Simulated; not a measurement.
Br2 at 11 levels of theory: results, times and hardware

Br2 has 2 atoms, and is taken here with a charge of −1 and with spin multiplicity 2. A run at the CCSD(T)/def2-TZVPP level (96 basis functions) needed 12 s, on 1 thread of an Arm Neoverse V2. Every run below took under a minute.

Neighbour distances: Br–Br 2.92 Å. Single points, computed with an electronic-structure code. Settings: def2-TZVPP (96 functions); unrestricted. Hardware for each run: 1 thread of an Arm Neoverse V2.

Method   Energy (hartree)  Correlation energy (hartree)  Wall time  Notes
PBE      −5147.62678       –                             1.8 s
SVWN5    −5141.30643       –                             1.0 s
r²SCAN   −5148.36988       –                             4.8 s
HF       −5144.90428       –                             2.7 s
B3LYP    −5148.46133       –                             4.2 s
PBE0-D4  −5147.80310       –                             3.9 s
ωB97M-V  −5148.10580       –                             14 s
B2PLYP   −5147.62917       –                             5.1 s      18 frozen orbitals
MP2      −5145.45360       −0.54932                      3.0 s      18 frozen orbitals
RPA@PBE  −5145.69865       −0.82407                      3.3 s      18 frozen orbitals
CCSD(T)  −5145.48454       −0.58026                      12 s       18 frozen orbitals

No ratio to PBE is drawn for the higher levels, because of different settings or searches for a lower state. MP2 gives 95 % of the correlation energy of CCSD(T).

The CCSD(T) run was launched with:
    dft run in.yaml --threads 1 --pin off --max-ram 3480MiB --events-out events.jsonl --progress --plain --runs-dir runs

Times are wall-clock times, each measured once on a host shared with other jobs, which makes it rough. The times of the program are those of a development build of December 2026. Unless noted, its times include a search for a lower state from other starts. The results hold for the settings shown, and need not be converged.
